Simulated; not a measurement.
# C5H3N at 2 levels of theory: results, times and hardware

C5H3N (SMILES C#CC#CC=N) has 9 atoms, and is taken here as neutral and with spin multiplicity 1. A run at the r²SCAN-D4/def2-SVP level (99 basis functions) took 1.2 s, on 2 threads of an Intel Xeon at 2.7 GHz.

Neighbour distances: C–N 1.26 Å, C–C 1.21 to 1.41 Å, N–H 1.02 Å, C–H 1.05 to 1.09 Å. Single points, computed with an electronic-structure code. Hardware for each run: 2 threads of an Intel Xeon at 2.7 GHz.

| Method | Basis | Energy (hartree) | Wall time | Notes |
| --- | --- | --- | --- | --- |
| r²SCAN-D4 | def2-SVP (99 functions) | −246.59633 | 1.2 s | no search from other starts |
| HF | STO-3G (33 functions) | −242.28285 | 0.19 s |  |

No ratio is drawn from the two times, since the runs differ in settings.

The r²SCAN-D4/def2-SVP run was launched with `dft run input.yaml --threads 2 --pin off --max-ram 4350MiB --events-out events.jsonl --progress --plain --runs-dir runs`.

Each time is the wall time of a single run on a shared host, where other jobs can slow it. The program was a development build of December 2026, and later builds may differ in speed. Unless noted, its times include a search for a lower state from other starts. The results hold for the settings shown, and need not be converged.
